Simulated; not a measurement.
# What PBE and PBE0 cost for CH6AsCuS

CH6AsCuS has 10 atoms, and is taken here as neutral and with spin multiplicity 3, which need not be its ground state. A run at the PBE0-D4/def2-TZVP level (197 basis functions) took 23 s, on 4 threads of an Arm Neoverse V1.

Neighbour distances include: Cu–As 2.29 Å, Cu–S 2.15 Å, C–S 1.83 Å, As–H 1.51 Å. Single points, computed with an electronic-structure code. Settings: def2-TZVP (197 functions); unrestricted; no search from other starts. Each one ran with 4 threads of an Arm Neoverse V1.
- PBE-D4 (started from an earlier run): 9.5 s; energy −4315.43808 hartree
- r²SCAN-D4 (started from an earlier run): 25 s; energy −4316.16710 hartree
- PBE0-D4: 23 s; energy −4315.52649 hartree

No ratio to PBE-D4 is drawn for r²SCAN-D4 or PBE0-D4, because of different settings or a start from an earlier run.

The PBE0-D4 run was launched with `dft run in.yaml --threads 4 --pin off --events-out ev --progress --plain --max-ram 3916MiB`.

Each time is the wall time of a single run on a host shared with other jobs, which makes it rough. The program was a development build of December 2026, and later builds may differ in speed. The results hold for the settings shown, and need not be converged.
